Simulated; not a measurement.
# The cost of calculations on CH2CaNaS

CH2CaNaS has 6 atoms, and is taken here with a charge of −1 and with spin multiplicity 1. A run at the r²SCAN-D4/def2-SVPD level (108 basis functions) took 2.9 s, on 2 threads of an Arm Neoverse V2. Every run below took under ten seconds.

Neighbour distances include: Ca–S 3.10 Å, Na–Ca 2.93 Å, Ca–C 2.39 Å, C–S 1.68 Å. Single points, computed with an electronic-structure code. Each run used 2 threads of an Arm Neoverse V2.

| Method | Basis | Energy (hartree) | Wall time | Notes |
| --- | --- | --- | --- | --- |
| r²SCAN-D4 | def2-SVPD (108 functions) | −1276.93360 | 2.9 s | no search from other starts |
| HF | STO-3G (38 functions) | −1261.22382 | 0.24 s |  |

No ratio is drawn from the two times, since the runs differ in settings.

The r²SCAN-D4/def2-SVPD run was launched with `dft run input.yaml --threads 2 --pin off --max-ram 4350MiB --events-out events.jsonl --progress --plain --runs-dir runs`.

Each time is the wall time of a single run on a host shared with other jobs, which makes it rough. The program was a development build of December 2026, and later builds may differ in speed. Unless noted, its times include a search for a lower state from other starts. Results belong to these settings; their convergence is not shown here.
